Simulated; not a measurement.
# CH7AlSSi: results and run times by method

CH7AlSSi (SMILES C[SiH2][S][AlH2]) has 11 atoms, and is taken here as neutral and with spin multiplicity 1. A run at the CCSD(T)/def2-SVP level (103 basis functions) needed 4.8 s, on 2 threads of an Arm Neoverse V1. Every run below took under ten seconds.

Neighbour distances include: Si–S 2.19 Å, Al–S 2.20 Å, Si–C 1.89 Å, Si–H 1.50 Å. Single points, run with an electronic-structure code. Each one ran with 2 threads of an Arm Neoverse V1.
- PBE0 (def2-TZVPD, 232 functions; also forces): 9.6 s; energy −972.10847 hartree, HOMO–LUMO gap 6.06 eV, dipole 1.53 D
- MP2 (def2-TZVPP, 255 functions; 16 frozen orbitals): 5.7 s; energy −971.00534 hartree, correlation energy −0.56203 hartree
- CCSD(T) (def2-SVP, 103 functions; 16 frozen orbitals): 4.8 s; energy −970.58957 hartree, correlation energy −0.51638 hartree

No ratio to PBE0/def2-TZVPD is drawn for MP2/def2-TZVPP or CCSD(T)/def2-SVP, since the runs differ in settings.

Another geometry was used too. Neighbour distances include: Si–S 2.18 Å, Al–S 2.18 Å, Si–C 1.90 Å, Si–H 1.46 Å. Single point, computed with an electronic-structure code. Settings: def2-SVP (103 functions); no search from other starts. r²SCAN-D4 took 2.1 s on 2 threads of an Arm Neoverse V1. Result: energy −972.05481 hartree.

The CCSD(T)/def2-SVP run was launched with `dft run input.yaml --threads 2 --pin off --max-ram 4350MiB --events-out events.jsonl --progress --plain --runs-dir runs`.

Times are wall-clock times, each measured once on a shared host, where other jobs can slow it. The program was a development build of December 2026, and later builds may differ in speed. Unless noted, its times include a search for a lower state from other starts. Results belong to these settings; their convergence is not shown here.
